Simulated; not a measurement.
# How long does RPA@PBE take for KH2OBr?

KH2OBr has 5 atoms, and is taken here as neutral and with spin multiplicity 1. A run at the RPA@PBE/def2-TZVP level (124 basis functions) needed 17 s, on 1 thread of an Intel Xeon at 2.5 GHz (Skylake/Cascade Lake). Every run below took under a minute.

Neighbour distances: K–Br 2.85 Å, K–O 2.89 Å, O–H 0.96 Å. Single points, computed with an electronic-structure code. Settings: def2-TZVP (124 functions). Each one ran with 1 thread of an Intel Xeon at 2.5 GHz (Skylake/Cascade Lake).

| Method | Energy (hartree) | Correlation energy (hartree) | Wall time | Notes |
| --- | --- | --- | --- | --- |
| PBEsol | −3247.22615 | – | 7.2 s |  |
| B97M-V | −3249.99475 | – | 20 s |  |
| r²SCAN+rVV10 | −3250.44659 | – | 17 s |  |
| B3LYP | −3250.68473 | – | 6.9 s |  |
| BHLYP | −3250.60236 | – | 6.9 s |  |
| CAM-B3LYP-D4 | −3250.76552 | – | 9.9 s |  |
| RPA@PBE | −3248.75484 | −1.04688 | 17 s | 15 frozen orbitals |

On like hardware and at like settings, B3LYP took about 0.34 times as long as B97M-V. A ratio under one can come from fewer iterations or a quieter host. No ratio to B97M-V is drawn for RPA@PBE, because of possibly different loads on the hosts. A busy host probably lengthened the run of RPA@PBE.

The RPA@PBE run was launched with `dft run job.yaml --threads 1 --pin off --max-ram 2610MiB --events-out events.jsonl --progress --plain --runs-dir runs`.

Each time is the wall time of a single run on a shared host, where other jobs can slow it. The program was a development build of December 2026, and later builds may differ in speed. Unless noted, its times include a search for a lower state from other starts. Results belong to these settings; their convergence is not shown here.
